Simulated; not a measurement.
# Timings for CHAlS2: r²SCAN, CCSD(T) and more

CHAlS2 (SMILES C1=[S][Al]=[S]1) has 5 atoms, and is taken here as neutral and with spin multiplicity 3, which need not be its ground state. A run at the CCSD(T)/def2-TZVP level (148 basis functions) finished in 3.0 min, on 1 thread of an Intel Xeon at 2.5 GHz (Skylake/Cascade Lake). Every run below took under five minutes.

Neighbour distances: Al–S 2.24 Å, C–S 1.75 Å, C–H 1.07 Å. Single points, run with an electronic-structure code. Settings: unrestricted. Each run used 1 thread of an Intel Xeon at 2.5 GHz (Skylake/Cascade Lake).

| Method | Basis | Energy (hartree) | Wall time | Notes |
| --- | --- | --- | --- | --- |
| r²SCAN-D4 | def2-SVP (73 functions) | −1077.05502 | 6.6 s | no search from other starts |
| HF | STO-3G (33 functions) | −1063.32407 | 1.6 s |  |

No ratio is drawn from the two times, since the runs differ in settings.

Another geometry was used too. Neighbour distances: Al–S 2.25 Å, C–S 1.74 Å, C–H 1.10 Å. Single point, computed with an electronic-structure code. Settings: def2-TZVP (148 functions); unrestricted. CCSD(T) (16 frozen orbitals) took 3.0 min on 1 thread of an Intel Xeon at 2.5 GHz (Skylake/Cascade Lake). Result: energy −1076.06949 hartree, correlation energy −0.59494 hartree.

Another geometry was used too. Neighbour distances: Al–S 2.45 Å, C–S 1.69 Å, C–H 1.10 Å. Single point, computed with an electronic-structure code. Settings: def2-TZVPD (181 functions); unrestricted. PBE0 took 48 s on 1 thread of an Intel Xeon at 2.5 GHz (Skylake/Cascade Lake). Result: energy −1077.08596 hartree.

The CCSD(T)/def2-TZVP run was launched with `dft run input.yaml --threads 1 --pin off --max-ram 2610MiB --events-out events.jsonl --progress --plain --runs-dir runs`.

Times are wall-clock times, each measured once on a host shared with other jobs, which makes it rough. The program was a development build of December 2026, and later builds may differ in speed. Unless noted, its times include a search for a lower state from other starts. The results hold for the settings shown, and need not be converged.
